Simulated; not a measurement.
# CH2CuKOSi at 2 levels of theory: results, times and hardware

CH2CuKOSi has 7 atoms, and is taken here as neutral and with spin multiplicity 1. A run at the r²SCAN-D4/def2-SVP level (111 basis functions) finished in 3.9 s, on 2 threads of an Arm Neoverse V1. Every run below took under ten seconds.

Neighbour distances include: K–Cu 3.02 Å, Cu–Si 2.27 Å, K–Si 3.07 Å, K–C 2.84 Å. Single points, run with an electronic-structure code. Hardware for each run: 2 threads of an Arm Neoverse V1.

| Method | Basis | Energy (hartree) | Wall time | Notes |
| --- | --- | --- | --- | --- |
| r²SCAN-D4 | def2-SVP (111 functions) | −2643.84686 | 3.9 s | no search from other starts |
| HF | STO-3G (52 functions) | −2611.26244 | 3.3 s |  |

No cost ratio is given, since the runs differ in settings.

The r²SCAN-D4/def2-SVP run was launched with `dft run input.yaml --threads 2 --pin off --max-ram 4350MiB --events-out events.jsonl --progress --plain --runs-dir runs`.

Times are wall-clock times, each measured once on a host shared with other jobs, which makes it rough. The program was a development build of December 2026, and later builds may differ in speed. Unless noted, its times include a search for a lower state from other starts. Results belong to these settings; their convergence is not shown here.
